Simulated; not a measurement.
# What PBE and PBE0 cost for Li6H6

Li6H6 has 12 atoms, and is taken here as neutral and with spin multiplicity 1. A run at the PBE0-D4/def2-TZVP level (120 basis functions) finished in 0.95 s, on 4 threads of an Arm Neoverse V2. Every run below took under ten seconds.

Neighbour distances: Li–Li 2.62 to 2.78 Å, Li–H 1.73 to 1.98 Å. Single points, run with an electronic-structure code. Settings: def2-TZVP (120 functions). Each one ran with 4 threads of an Arm Neoverse V2.

| Method | Energy (hartree) | HOMO–LUMO gap (eV) | Wall time | Notes |
| --- | --- | --- | --- | --- |
| PBE-D4 | −48.57753 | 2.56 | 0.85 s | no search from other starts; started from an earlier run |
| r²SCAN-D4 | −48.69781 | 3.49 | 1.6 s | no search from other starts; started from an earlier run |
| PBE0-D4 | −48.61301 | 4.09 | 0.95 s |  |

No ratio to PBE-D4 is drawn for r²SCAN-D4 or PBE0-D4, because of different settings or a start from an earlier run.

The PBE0-D4 run was launched with `dft run in.yaml --threads 4 --pin off --events-out ev --progress --plain --max-ram 3916MiB`.

Each time is the wall time of a single run on a host shared with other jobs, which makes it rough. The times of the program are those of a development build of December 2026. Unless noted, its times include a search for a lower state from other starts. The results hold for the settings shown, and need not be converged.
